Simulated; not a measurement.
# C4H11FSi at 2 levels of theory: results, times and hardware

C4H11FSi (SMILES CC[SiH](F)CC) has 17 atoms, and is taken here as neutral and with spin multiplicity 1. A run at the r²SCAN-D4/def2-SVP level (143 basis functions) took 3.3 s, on 2 threads of an Arm Neoverse V1. Every run below took under ten seconds.

Neighbour distances include: Si–F 1.62 Å, Si–C 1.90 Å, C–C 1.53 Å, Si–H 1.46 Å. Single points, run with an electronic-structure code. Hardware for each run: 2 threads of an Arm Neoverse V1.

| Method | Basis | Energy (hartree) | Wall time | Notes |
| --- | --- | --- | --- | --- |
| r²SCAN-D4 | def2-SVP (143 functions) | −548.00015 | 3.3 s | no search from other starts |
| HF | STO-3G (45 functions) | −539.73515 | 0.28 s |  |

No cost ratio is given, since the runs differ in settings.

The r²SCAN-D4/def2-SVP run was launched with `dft run input.yaml --threads 2 --pin off --max-ram 4350MiB --events-out events.jsonl --progress --plain --runs-dir runs`.

Times are wall-clock times, each measured once on a shared host, where other jobs can slow it. The times of the program are those of a development build of December 2026. Unless noted, its times include a search for a lower state from other starts. Results belong to these settings; their convergence is not shown here.
